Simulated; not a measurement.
# C3H10GeSi2: results and run times by method

C3H10GeSi2 (SMILES C#C[SiH2]C[SiH2][GeH3]) has 16 atoms, and is taken here as neutral and with spin multiplicity 1. A run at the r²SCAN-D4/def2-SVP level (160 basis functions) needed 2.0 s, on 4 threads of an Intel Xeon Platinum 8488C (Sapphire Rapids).

Neighbour distances include: Ge–Si 2.33 Å, Si–C 1.85 to 1.90 Å, C–C 1.20 Å, Ge–H 1.50 to 1.51 Å. Single points, computed with an electronic-structure code. Each one ran with 4 threads of an Intel Xeon Platinum 8488C (Sapphire Rapids).

| Method | Basis | Energy (hartree) | Wall time | Notes |
| --- | --- | --- | --- | --- |
| r²SCAN-D4 | def2-SVP (160 functions) | −2775.59787 | 2.0 s | no search from other starts |
| HF | STO-3G (61 functions) | −2740.98772 | 0.44 s |  |

No ratio is drawn from the two times, since the runs differ in settings.

The r²SCAN-D4/def2-SVP run was launched with `dft run input.yaml --threads 4 --pin off --max-ram 7830MiB --events-out events.jsonl --progress --plain --runs-dir runs`.

Times are wall-clock times, each measured once on a host shared with other jobs, which makes it rough. The program was a development build of December 2026, and later builds may differ in speed. Unless noted, its times include a search for a lower state from other starts. The results hold for the settings shown, and need not be converged.
